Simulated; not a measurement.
# Timings for Si2N2H5: HF and r²SCAN

Si2N2H5 (SMILES N=[Si]N[SiH3]) has 9 atoms, and is taken here as neutral and with spin multiplicity 2. A run at the r²SCAN-D4/def2-SVP level (89 basis functions) took 3.3 s, on 2 threads of an Arm Neoverse V1. Every run below took under ten seconds.

Neighbour distances: Si–N 1.62 to 1.74 Å, Si–H 1.46 to 1.47 Å, N–H 1.01 Å. Single points, computed with an electronic-structure code. Settings: unrestricted. Each one ran with 2 threads of an Arm Neoverse V1.
- r²SCAN-D4 (def2-SVP, 89 functions; no search from other starts): 3.3 s; energy −691.09459 hartree
- HF (STO-3G, 33 functions): 0.50 s; energy −681.54388 hartree

No ratio is drawn from the two times, since the runs differ in settings.

The r²SCAN-D4/def2-SVP run was launched with `dft run input.yaml --threads 2 --pin off --max-ram 4350MiB --events-out events.jsonl --progress --plain --runs-dir runs`.

Times are wall-clock times, each measured once on a host shared with other jobs, which makes it rough. The program was a development build of December 2026, and later builds may differ in speed. Unless noted, its times include a search for a lower state from other starts. The results hold for the settings shown, and need not be converged.
